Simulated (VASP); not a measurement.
What PBE and r²SCAN cost for Ni2Cu

The system is a crystal of composition Ni2Cu. A run at the r²SCAN level (6 atoms, 9×9×9 k mesh) finished in 7.5 min in VASP, with 1 MPI rank on an Intel Xeon. Every run below took under ten minutes.

Starting cell: 6 atoms, space group Fd-3m, edges of 4.514 Å, angles of 60°, 10.84 Å³ per atom. Relaxation of cell and atoms, computed with VASP 6.6.1. Settings: plane waves to 600 eV with PAW (Cu, Ni); a 6×6×6 k mesh; no spin polarisation. PBE took 2.0 min with 1 MPI rank on an AMD EPYC 9R45 (Zen 5). Result: relaxed volume 11.71 Å³/atom, no gap.

Another cell: 6 atoms, space group Fd-3m, edges of 4.504 Å, angles of 60°, 10.77 Å³ per atom. Single point, run with VASP 6.6.1. Settings: plane waves to 660 eV with PAW (Cu, Ni); a 9×9×9 k mesh; no spin polarisation. r²SCAN took 7.5 min with 1 MPI rank on an Intel Xeon. Result: no gap, pressure 9.9 GPa.

The time of r²SCAN includes a first step with PBE, which took 2.3 min.

Each step of the r²SCAN run was launched with:
    mpirun -np 1 vasp_std > vasp.out

Times are wall-clock times, each measured once on a shared host, where other jobs can slow it. The results hold for the settings shown, and need not be converged.
